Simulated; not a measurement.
# C4H6ClNSi: results and run times by method

C4H6ClNSi (SMILES NC1=C[SiH2]C(Cl)=C1) has 13 atoms, and is taken here as neutral and with spin multiplicity 1. A run at the r²SCAN-D4/def2-SVP level (136 basis functions) finished in 2.3 s, on 2 threads of an Intel Xeon 6975P-C (Granite Rapids).

Neighbour distances include: C–Cl 1.72 Å, Si–C 1.86 to 1.91 Å, C–N 1.37 Å, C–C 1.33 to 1.46 Å. Single points, run with an electronic-structure code. Each run used 2 threads of an Intel Xeon 6975P-C (Granite Rapids).

| Method | Basis | Energy (hartree) | HOMO–LUMO gap (eV) | Wall time | Notes |
| --- | --- | --- | --- | --- | --- |
| r²SCAN-D4 | def2-SVP (136 functions) | −959.88359 | 3.00 | 2.3 s | no search from other starts |
| HF | STO-3G (49 functions) | −946.98385 | – | 0.40 s |  |

No cost ratio is given, since the runs differ in settings.

The r²SCAN-D4/def2-SVP run was launched with `dft run input.yaml --threads 2 --pin off --max-ram 5220MiB --events-out events.jsonl --progress --plain --runs-dir runs`.

Times are wall-clock times, each measured once on a shared host, where other jobs can slow it. The times of the program are those of a development build of December 2026. Unless noted, its times include a search for a lower state from other starts. The results hold for the settings shown, and need not be converged.
